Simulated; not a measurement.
The cost of calculations on LiBNS2

LiBNS2 (SMILES [Li][N][B]S[S]) has 5 atoms, and is taken here as neutral and with spin multiplicity 2. A run at the r²SCAN-D4/def2-SVP level (73 basis functions) finished in 4.8 s, on 1 thread of an Arm Neoverse V1.

Neighbour distances: S–S 1.99 Å, B–S 1.78 Å, B–N 1.25 Å, Li–N 1.71 Å. Single points, computed with an electronic-structure code. Settings: unrestricted. Hardware for each run: 1 thread of an Arm Neoverse V1.

Method     Basis                    Energy (hartree)  Wall time  Notes
r²SCAN-D4  def2-SVP (73 functions)  −883.12551        4.8 s      no search from other starts
HF         STO-3G (33 functions)    −871.85009        0.75 s

No ratio is drawn from the two times, since the runs differ in settings.

The r²SCAN-D4/def2-SVP run was launched with:
    dft run input.yaml --threads 1 --pin off --max-ram 2610MiB --events-out events.jsonl --progress --plain --runs-dir runs

Each time is the wall time of a single run on a shared host, where other jobs can slow it. The program was a development build of December 2026, and later builds may differ in speed. Unless noted, its times include a search for a lower state from other starts. Results belong to these settings; their convergence is not shown here.
